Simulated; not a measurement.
# How long does CCSD(T) take for HfH3OF3?

HfH3OF3 has 8 atoms, and is taken here as neutral and with spin multiplicity 1. A run at the CCSD(T)/def2-TZVPP level (222 basis functions) took 25 s, on 8 threads of an Intel Xeon 6975P-C (Granite Rapids).

Neighbour distances: Hf–F 1.89 to 1.90 Å, Hf–O 2.14 Å, Hf–H 2.05 to 2.11 Å, O–H 0.96 to 1.20 Å. The geometry comes from a search for a transition state. Single points, computed with an electronic-structure code. Settings: core potential. Hardware for each run: 8 threads of an Intel Xeon 6975P-C (Granite Rapids).

| Method | Basis | Energy (hartree) | Correlation energy (hartree) | HOMO–LUMO gap (eV) | Wall time | Notes |
| --- | --- | --- | --- | --- | --- | --- |
| BLYP-D4 | def2-TZVPP (222 functions) | −424.97400 | – | – | 0.75 s |  |
| PBE-D4 | def2-TZVPP (222 functions) | −424.67808 | – | – | 0.65 s |  |
| B97M-V | def2-TZVPP (222 functions) | −424.89095 | – | – | 2.0 s |  |
| r²SCAN-D4 | def2-TZVPP (222 functions) | −424.88539 | – | – | 1.2 s |  |
| B3LYP-D4 | def2-TZVPP (222 functions) | −425.04338 | – | – | 0.85 s |  |
| PBE0-D4 | def2-TZVPP (222 functions) | −424.63350 | – | 8.10 | 0.90 s |  |
| ωB97M-V | def2-TZVPP (222 functions) | −424.83329 | – | – | 2.2 s |  |
| B2PLYP | def2-TZVPP (222 functions) | −424.70746 | – | – | 1.6 s | 4 frozen orbitals |
| MP2 | def2-QZVPP (399 functions) | −424.34652 | −1.50282 | – | 3.9 s | 4 frozen orbitals |
| RPA@PBE | def2-TZVPP (222 functions) | −424.76409 | −2.03080 | – | 2.0 s | 4 frozen orbitals |
| CCSD(T) | def2-TZVPP (222 functions) | −424.22763 | −1.40278 | – | 25 s | 4 frozen orbitals |

At the same numerical settings on the same kind of machine, B2PLYP/def2-TZVPP took about 0.80 times as long as B97M-V/def2-TZVPP, RPA@PBE/def2-TZVPP about as long and CCSD(T)/def2-TZVPP about 12 times. A ratio under one can come from fewer iterations or a quieter host. No ratio to B97M-V/def2-TZVPP is drawn for B3LYP-D4/def2-TZVPP, PBE0-D4/def2-TZVPP or MP2/def2-QZVPP, because of different settings or a very short run.

The CCSD(T)/def2-TZVPP run was launched with `dft run in.yaml --threads 8 --pin off --events-out ev --progress --plain --max-ram 19148MiB`.

Each time is the wall time of a single run on a host shared with other jobs, which makes it rough. The program was a development build of December 2026, and later builds may differ in speed. Unless noted, its times include a search for a lower state from other starts. Results belong to these settings; their convergence is not shown here.
